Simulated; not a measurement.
Timings for Si2H3O2Cl2: PBE, CCSD(T) and more

Si2H3O2Cl2 (SMILES O[SiH](Cl)O[SiH]Cl) has 9 atoms, and is taken here as neutral and with spin multiplicity 2. A run at the CCSD(T)/def2-TZVPP level (272 basis functions) finished in 31 s, on one NVIDIA H100 GPU and 2 threads of an AMD EPYC 7R13 (Zen 3). Every run below took under a minute.

Neighbour distances: Si–Cl 2.05 to 2.06 Å, Si–O 1.62 to 1.63 Å, Si–H 1.47 to 1.49 Å, O–H 0.96 Å. Single points, run with an electronic-structure code. Settings: unrestricted. Hardware for each run: one NVIDIA H100 GPU and 2 threads of an AMD EPYC 7R13 (Zen 3).

Method     Basis                       Energy (hartree)  Correlation energy (hartree)  Dipole (D)  Wall time  Notes
PBE-D4     def2-TZVPP (272 functions)  −1651.13922       –                             1.73        7.0 s      also forces
r²SCAN-D4  def2-TZVPP (272 functions)  −1651.79112       –                             1.82        8.0 s      also forces
B3LYP-D4   def2-TZVPP (272 functions)  −1652.05249       –                             1.79        9.5 s      also forces
PBE0-D4    def2-TZVPP (272 functions)  −1651.26955       –                             –           8.5 s
ωB97M-V    def2-TZVPP (272 functions)  −1651.84362       –                             1.83        17 s       also forces
B2PLYP     def2-TZVPP (272 functions)  −1651.37638       –                             –           9.5 s      22 frozen orbitals
MP2        def2-QZVPP (484 functions)  −1649.89931       −1.15261                      –           9.0 s      22 frozen orbitals
CCSD(T)    def2-TZVPP (272 functions)  −1649.84485       −1.15022                      –           31 s       22 frozen orbitals

No ratio to PBE-D4/def2-TZVPP is drawn for the higher levels, because of different settings or searches for a lower state.

The CCSD(T)/def2-TZVPP run was launched with:
    dft run in.yaml --threads 2 --pin off --events-out ev --progress --plain --max-ram 22528MiB --backend cuda --devices 0, --max-vram 18GiB

Each time is the wall time of a single run on a host shared with other jobs, which makes it rough. Other jobs may have used the GPU too. The times of the program are those of a development build of December 2026. Unless noted, its times include a search for a lower state from other starts. The results hold for the settings shown, and need not be converged.
